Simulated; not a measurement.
# The cost of calculations on GaGeCl

GaGeCl has 3 atoms, and is taken here as neutral and with spin multiplicity 3, which need not be its ground state. A run at the CCSDT(Q)/cc-pVDZ level (72 basis functions) needed 38 s, on 1 thread of an Intel Xeon Platinum 8581C (Emerald Rapids). Every run below took under a minute.

Neighbour distances: Ga–Ge 2.74 Å, Ge–Cl 2.28 Å, Ga–Cl 2.62 Å. Single points, computed with an electronic-structure code. Settings: cc-pVDZ (72 functions); unrestricted. Each one ran with 1 thread of an Intel Xeon Platinum 8581C (Emerald Rapids).

| Method | Energy (hartree) | Correlation energy (hartree) | Wall time | Notes |
| --- | --- | --- | --- | --- |
| PBE | −4461.23419 | – | 2.8 s |  |
| r²SCAN | −4461.96521 | – | 6.5 s |  |
| HF | −4458.09184 | – | 3.9 s |  |
| B3LYP | −4462.13363 | – | 2.8 s |  |
| PBE0 | −4461.35715 | – | 2.8 s |  |
| ωB97M-V | −4461.78507 | – | 10 s |  |
| B2PLYP | −4461.04101 | – | 3.4 s | 33 frozen orbitals |
| MP2 | −4458.32468 | −0.23301 | 0.96 s | 33 frozen orbitals; no search from other starts; density fitting |
| RPA@PBE | −4458.46909 | −0.42498 | 3.2 s | 33 frozen orbitals |
| CCSD(T) | −4458.36851 | −0.27667 | 9.5 s | 33 frozen orbitals |
| CCSDT(Q) | −4458.37066 | −0.27881 | 38 s | 33 frozen orbitals |

No ratio to PBE is drawn for the higher levels, because of different settings or searches for a lower state. CCSDT(Q) lies 2.15 millihartree below CCSD(T).

The CCSDT(Q) run was launched with `dft run in.yaml --threads 1 --pin off --events-out ev --progress --plain --max-ram 2393MiB`.

Times are wall-clock times, each measured once on a host shared with other jobs, which makes it rough. The program was a development build of December 2026, and later builds may differ in speed. Unless noted, its times include a search for a lower state from other starts. Results belong to these settings; their convergence is not shown here.
